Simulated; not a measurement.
# Timings for C2H5CaClSi: HF and r²SCAN

C2H5CaClSi (SMILES C=[Si](C)[Ca][Cl]) has 10 atoms, and is taken here as neutral and with spin multiplicity 1. A run at the r²SCAN-D4/def2-SVP level (113 basis functions) needed 2.4 s, on 2 threads of an Arm Neoverse V2. Every run below took under ten seconds.

Neighbour distances: Ca–Cl 2.38 Å, Ca–Si 2.71 Å, Si–C 1.77 to 1.92 Å, C–H 1.08 to 1.09 Å. Single points, computed with an electronic-structure code. Each run used 2 threads of an Arm Neoverse V2.
- r²SCAN-D4 (def2-SVP, 113 functions; no search from other starts): 2.4 s; energy −1506.02533 hartree
- HF (STO-3G, 46 functions): 0.20 s; energy −1487.84602 hartree

No cost ratio is given, since the runs differ in settings.

The r²SCAN-D4/def2-SVP run was launched with `dft run input.yaml --threads 2 --pin off --max-ram 4350MiB --events-out events.jsonl --progress --plain --runs-dir runs`.

Each time is the wall time of a single run on a shared host, where other jobs can slow it. The program was a development build of December 2026, and later builds may differ in speed. Unless noted, its times include a search for a lower state from other starts. The results hold for the settings shown, and need not be converged.
